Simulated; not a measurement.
# C2HAlN: results and run times by method

C2HAlN (SMILES N=C=[C+][Al]) has 5 atoms, and is taken here with a charge of +1 and with spin multiplicity 1. A run at the r²SCAN-D4/def2-SVP level (65 basis functions) took 2.7 s, on 1 thread of an Intel Xeon at 2.5 GHz (Skylake/Cascade Lake). Every run below took under ten seconds.

Neighbour distances: Al–C 1.89 Å, C–N 1.19 Å, C–C 1.30 Å, N–H 1.01 Å. Single points, run with an electronic-structure code. Each one ran with 1 thread of an Intel Xeon at 2.5 GHz (Skylake/Cascade Lake).
- r²SCAN-D4 (def2-SVP, 65 functions; no search from other starts): 2.7 s; energy −373.27656 hartree
- HF (STO-3G, 25 functions): 0.49 s; energy −367.76706 hartree

No ratio is drawn from the two times, since the runs differ in settings.

The r²SCAN-D4/def2-SVP run was launched with `dft run input.yaml --threads 1 --pin off --max-ram 2610MiB --events-out events.jsonl --progress --plain --runs-dir runs`.

Each time is the wall time of a single run on a shared host, where other jobs can slow it. The program was a development build of December 2026, and later builds may differ in speed. Unless noted, its times include a search for a lower state from other starts. The results hold for the settings shown, and need not be converged.
